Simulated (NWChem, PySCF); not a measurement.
# The cost of calculations on C2H6BFSe

C2H6BFSe (SMILES C[Se]B(C)F) has 11 atoms, and is taken here as neutral and with spin multiplicity 1.

Neighbour distances include: C–Se 1.95 Å, B–Se 1.94 Å, B–F 1.33 Å, B–C 1.56 Å. Single points with forces, run with NWChem 7.3.0.

| Method | Basis | Energy (hartree) | HOMO–LUMO gap (eV) | Dipole (D) | Wall time | Hardware | Notes |
| --- | --- | --- | --- | --- | --- | --- | --- |
| HF | 3-21G (70 functions) | −2590.82524 | 13.20 | 2.82 | 7.8 s | 1 thread, Intel Xeon Platinum 8559C (Emerald Rapids) |  |
| B3LYP | 6-31G* (107 functions) | −2605.90541 | 6.52 | 2.48 | 44 s | 1 thread, Intel Xeon Platinum 8559C (Emerald Rapids) | Cartesian functions |
| PBE0 | def2-SVP | −2605.20339 | – | – | 36 s | 1 thread, Intel Xeon Platinum 8488C (Sapphire Rapids) |  |

No ratio to HF/3-21G is drawn for B3LYP/6-31G* or PBE0/def2-SVP, since the runs differ in hardware or settings.

Another geometry was used too. Neighbour distances include: C–Se 1.95 Å, B–Se 1.94 Å, B–F 1.33 Å, B–C 1.56 Å. No bond of normal length joins C2H5BFSe and H, which come within 1.63 Å. The geometry need not be a minimum. Single points, computed with PySCF 2.14.0. Settings: def2-SVP (118 functions). Hardware for each run: 1 thread of an Intel Xeon at 2.7 GHz.

| Method | Energy (hartree) | HOMO–LUMO gap (eV) | Dipole (D) | Notes |
| --- | --- | --- | --- | --- |
| ωB97M-V | −2605.41379 | 10.20 | 2.02 |  |
| B2PLYP | −2605.04480 | – | – | 13 frozen orbitals |

No cost ratio is given, since the runs differ in settings.

The B2PLYP/def2-SVP run was launched with `OMP_NUM_THREADS=1 python input.py`.

Each time is the wall time of a single run on a host shared with other jobs, which makes it rough. Results belong to these settings; their convergence is not shown here.
